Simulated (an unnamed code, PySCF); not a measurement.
# Pb3: results and run times by method

Pb3 has 3 atoms, and is taken here as neutral and with spin multiplicity 1. A run at the CCSD(T)/def2-TZVPP level (150 basis functions) finished in 40 s in the unnamed code, on 4 threads of an Arm Neoverse V2, building on an earlier run.

Neighbour distances: Pb–Pb 2.86 Å. Single points, computed with the unnamed code. Settings: no search from other starts; core potential; started from an earlier run. Each one ran with 4 threads of an Arm Neoverse V2.

| Method | Basis | Energy (hartree) | Correlation energy (hartree) | HOMO–LUMO gap (eV) | Dipole (D) | Wall time | Notes |
| --- | --- | --- | --- | --- | --- | --- | --- |
| PBE-D4 | def2-TZVP (150 functions) | −578.78597 | – | 0.72 | 1.03 | 1.4 s | also forces |
| revPBE-D4 | def2-TZVP (150 functions) | −578.93020 | – | 0.73 | – | 1.2 s |  |
| r²SCAN-D4 | def2-TZVP (150 functions) | −578.94409 | – | 0.88 | – | 2.7 s |  |
| PBE0-D4 | def2-TZVP (150 functions) | −578.67787 | – | 1.81 | – | 1.9 s |  |
| B2PLYP | def2-TZVP (150 functions) | −578.00564 | – | – | – | 3.3 s | 12 frozen orbitals |
| CCSD(T) | def2-TZVPP (150 functions) | −576.67451 | −1.14183 | – | – | 40 s | 12 frozen orbitals |

No ratio to PBE-D4/def2-TZVP is drawn for the higher levels, since the runs differ in settings.

Another geometry was used too. Neighbour distances: Pb–Pb 2.76 Å. Single points with forces, computed with PySCF 2.14.0. Settings: Pb def2-SVP with ECP60 (78 functions); density fitting; started from an earlier run. Each one ran with 2 threads of an Arm Neoverse V1.

| Method | Energy (hartree) | HOMO–LUMO gap (eV) |
| --- | --- | --- |
| BLYP | −578.58545 | 0.88 |
| M06-L | −579.00569 | 0.99 |
| HF | −575.48932 | 4.65 |
| CAM-B3LYP | −578.51606 | 3.19 |

No ratio to BLYP is drawn for M06-L or CAM-B3LYP, because of a start from an earlier run.

The CCSD(T)/def2-TZVPP run was launched with `dft run in.yaml --threads 4 --pin off --events-out ev --progress --plain --max-ram 3916MiB`.

Each time is the wall time of a single run on a host shared with other jobs, which makes it rough. The unnamed code was a development build of December 2026, and later builds may differ in speed. Results belong to these settings; their convergence is not shown here.
